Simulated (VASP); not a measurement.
# Timings for Sr3Ag: PBE, r²SCAN and more

The system is a crystal of composition Sr3Ag. A run at the r²SCAN level (8 atoms, 1×2×2 k mesh) took 3.1 min in VASP, with 1 MPI rank on an AMD EPYC (Zen 5).

Cell: 4 atoms, space group Pm-3m, edges of 5.491 Å, angles of 90°, 41.39 Å³ per atom. Single points, run with VASP 6.6.1. Settings: plane waves to 520 eV with PAW (Ag, Sr_sv); no spin polarisation.
- LDA (4×4×4 mesh): 26 s with 1 MPI rank on an Intel Xeon Platinum 8488C (Sapphire Rapids); no gap, pressure −2.3 GPa
- PBE (5×5×5 mesh): 51 s with 1 MPI rank on an Intel Xeon 6975P-C (Granite Rapids); no gap, pressure 0.0 GPa

No cost ratio is given, since the runs differ in hardware and settings.

Another cell: 8 atoms, edges of 10.982, 5.491 and 5.491 Å, angles of 90°, 41.39 Å³ per atom. Single point with forces and stress, computed with VASP 6.6.1. Settings: plane waves to 440 eV with PAW (Ag, Sr_sv); a 1×2×2 k mesh; no spin polarisation. r²SCAN took 3.1 min with 1 MPI rank on an AMD EPYC (Zen 5). Result: no gap, pressure −0.2 GPa, largest force 0.155 eV/Å.

The time of r²SCAN includes a first step with PBE, which took 40 s.

Each step of the r²SCAN run was launched with `mpirun -np 1 vasp_std > vasp.out`.

Each time is the wall time of a single run on a shared host, where other jobs can slow it. The 1×2×2 mesh is coarse, and a denser one would cost more. The results hold for the settings shown, and need not be converged.
